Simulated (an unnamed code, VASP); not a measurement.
# Cs2TlN at 2 levels of theory: results, times and hardware

The system is a crystal of composition Cs2TlN. A relaxation of cell and atoms at the r²SCAN+rVV10 level (8 atoms, 6×6×4 k mesh) needed 2.1 min in the unnamed code, on 4 threads of an Arm Neoverse V1.

Starting cell: 8 atoms, space group Cmcm, edges of 6.857, 6.857 and 6.880 Å, angles of 90°, 90° and 60.4°, 35.15 Å³ per atom. Relaxation of cell and atoms, run with the unnamed code. Settings: plane waves to 500 eV with PAW; a 6×6×4 k mesh; no spin polarisation. r²SCAN+rVV10 took 2.1 min on 4 threads of an Arm Neoverse V1. Result: relaxed volume 34.48 Å³/atom, no gap.

Starting cell: 8 atoms, space group Cmcm, edges of 6.736, 6.736 and 6.704 Å, angles of 90°, 90° and 73.7°, 36.50 Å³ per atom. Relaxation of cell and atoms, computed with VASP 6.6.1. Settings: plane waves to 600 eV with PAW (Cs_sv, N, Tl_d); a 4×4×4 k mesh; no spin polarisation; PBEsol. Result: relaxed volume 35.22 Å³/atom, no gap.

The r²SCAN+rVV10 run was launched with `dft run input.yaml --threads 4 --pin off --max-ram 4608MiB --backend cpu --events-out ev --progress --plain --runs-dir out`.

Each time is the wall time of a single run on a host shared with other jobs, which makes it rough. The unnamed code was a development build of December 2026, and later builds may differ in speed. The results hold for the settings shown, and need not be converged.
